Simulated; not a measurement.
# The cost of calculations on Ge18H24

Ge18H24 has 42 atoms, and is taken here with a charge of +1 and with spin multiplicity 2. A run at the PBE0-D4/def2-TZVP level (1008 basis functions) finished in 1.9 min, on one NVIDIA H100 GPU and 11 threads of an AMD EPYC 7R13 (Zen 3). Every run below took under five minutes.

Neighbour distances: Ge–Ge 2.45 to 2.47 Å, Ge–H 1.56 Å. Single points, computed with an electronic-structure code. Settings: def2-TZVP (1008 functions); unrestricted; no search from other starts; density fitting. Each run used one NVIDIA H100 GPU and 11 threads of an AMD EPYC 7R13 (Zen 3).
- PBE-D4 (started from an earlier run): 19 s; energy −37395.05908 hartree
- B97M-V (started from an earlier run): 35 s; energy −37393.65775 hartree
- PBE0-D4: 1.9 min; energy −37396.04060 hartree

No ratio to PBE-D4 is drawn for B97M-V or PBE0-D4, because of different settings or a start from an earlier run.

The PBE0-D4 run was launched with `dft run in.yaml --threads 11 --pin off --events-out ev --progress --plain --max-ram 174080MiB --backend cuda --devices 0, --max-vram 75GiB`.

Times are wall-clock times, each measured once on a shared host, where other jobs can slow it. The times of the program are those of a development build of December 2026. Results belong to these settings; their convergence is not shown here.
